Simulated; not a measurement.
# The cost of calculations on CuSe2Cl

The system is a crystal of composition CuSe2Cl. A run at the HSE06 level (16 atoms, 2×4×2 k mesh) finished in 1.9 min, on one NVIDIA H100 GPU and 2 threads of an AMD EPYC 7R13 (Zen 3). Every run below took under five minutes.

Cell: 16 atoms, space group P2_1/c, edges of 7.678, 4.797 and 11.318 Å, angles of 90°, 116.7° and 90°, 23.27 Å³ per atom. Single points with forces, stress and bands on a path, run with an electronic-structure code. Settings: no spin polarisation. Each one ran with one NVIDIA H100 GPU and 2 threads of an AMD EPYC 7R13 (Zen 3).
- PBE (plane waves to 420 eV with PAW; 4×6×4 mesh; also fields on a grid): 7.9 s; gap 0.63 eV, pressure 2.8 GPa, largest force 0.210 eV/Å
- r²SCAN (plane waves to 500 eV with PAW; 4×6×4 mesh): 7.4 s; gap 0.72 eV, pressure 0.9 GPa, largest force 0.045 eV/Å
- HSE06 (plane waves to 420 eV with PAW; 2×4×2 mesh; also fields on a grid): 1.9 min; gap 1.55 eV, pressure 1.2 GPa, largest force 0.626 eV/Å
- PBE0 (plane waves to 420 eV with PAW; 2×4×2 mesh): 3.7 min; gap 2.24 eV, pressure 1.0 GPa, largest force 0.665 eV/Å

No ratio to PBE is drawn for r²SCAN, HSE06 or PBE0, since the runs differ in settings.

Starting cell: 16 atoms, space group P2_1/c, edges of 7.704, 4.778 and 11.200 Å, angles of 90°, 117° and 90°, 22.96 Å³ per atom. Relaxation of cell and atoms, computed with an electronic-structure code. Settings: plane waves to 500 eV with PAW; a 4×6×2 k mesh; no spin polarisation. r²SCAN+rVV10 took 31 s on one NVIDIA H100 GPU and 2 threads of an AMD EPYC 7R13 (Zen 3). Result: relaxed volume 23.27 Å³/atom, gap 0.71 eV.

Times are wall-clock times, each measured once on a shared host, where other jobs can slow it. Other jobs may have used the GPU too. The times of the program are those of a development build of December 2026. Gaps are read on the k mesh, which can miss the band edges. The results hold for the settings shown, and need not be converged.
